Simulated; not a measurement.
# The cost of calculations on Pb8Te3Se5

The system is a periodic cell of composition Pb8Te3Se5. A run at the r²SCAN level (64 atoms, 1×1×1 shifted k mesh) took 20 s, on one NVIDIA H100 GPU and 4 threads of an AMD EPYC 7R13 (Zen 3). Every run below took under a minute.

Cell: 64 atoms, space group P1, edges of 12.470 Å, angles of 90°, 30.30 Å³ per atom. Single point with forces, populations, fields on a grid and analysis of states, run with an electronic-structure code. Settings: plane waves to 500 eV with PAW; a 1×1×1 shifted k mesh; no spin polarisation; symmetry off. r²SCAN took 20 s on one NVIDIA H100 GPU and 4 threads of an AMD EPYC 7R13 (Zen 3). Result: gap 1.42 eV, largest force 0.022 eV/Å.

Starting cell: 64 atoms, space group P1, edges of 12.458 Å, angles of 90°, 30.21 Å³ per atom. Relaxation of the atoms and part of the cell, run with an electronic-structure code. Further output: populations and fields on a grid. Settings: plane waves to 420 eV with PAW; a 1×1×1 shifted k mesh; no spin polarisation; symmetry off. PBEsol took 21 s on one NVIDIA H100 GPU and 4 threads of an AMD EPYC 7R13 (Zen 3). Result: relaxed volume 30.30 Å³/atom, gap 1.11 eV.

The r²SCAN run was launched with `dft run in.yaml --threads 4 --pin off --max-ram 61750MiB --runs-dir r --events-out ev --progress --plain --backend cuda --devices 0, --max-vram 37GiB`.

Times are wall-clock times, each measured once on a host shared with other jobs, which makes it rough. Other jobs may have used the GPU too. The program was a development build of December 2026, and later builds may differ in speed. Gaps are read on the k mesh, which can miss the band edges. The results hold for the settings shown, and need not be converged.
